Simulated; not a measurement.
# How long does r²SCAN take for N2H4S?

N2H4S (SMILES S.[H]N=N[H]) has 7 atoms, and is taken here as neutral and with spin multiplicity 1. A run at the r²SCAN-D4/def2-SVP level (66 basis functions) needed 2.9 s, on 2 threads of an AMD EPYC (Zen 3). Every run below took under ten seconds.

Neighbour distances: N–N 1.23 Å, S–H 1.33 to 1.34 Å, N–H 1.03 Å. No bond of normal length joins N2H2 and H2S, which come within 1.97 Å. Single points, computed with an electronic-structure code. Hardware for each run: 2 threads of an AMD EPYC (Zen 3).

| Method | Basis | Energy (hartree) | Wall time | Notes |
| --- | --- | --- | --- | --- |
| r²SCAN-D4 | def2-SVP (66 functions) | −509.72767 | 2.9 s | no search from other starts |
| HF | STO-3G (23 functions) | −502.86132 | 0.48 s |  |

No cost ratio is given, since the runs differ in settings.

The r²SCAN-D4/def2-SVP run was launched with `dft run input.yaml --threads 2 --pin off --max-ram 4350MiB --events-out events.jsonl --progress --plain --runs-dir runs`.

Each time is the wall time of a single run on a host shared with other jobs, which makes it rough. The times of the program are those of a development build of December 2026. Unless noted, its times include a search for a lower state from other starts. The results hold for the settings shown, and need not be converged.
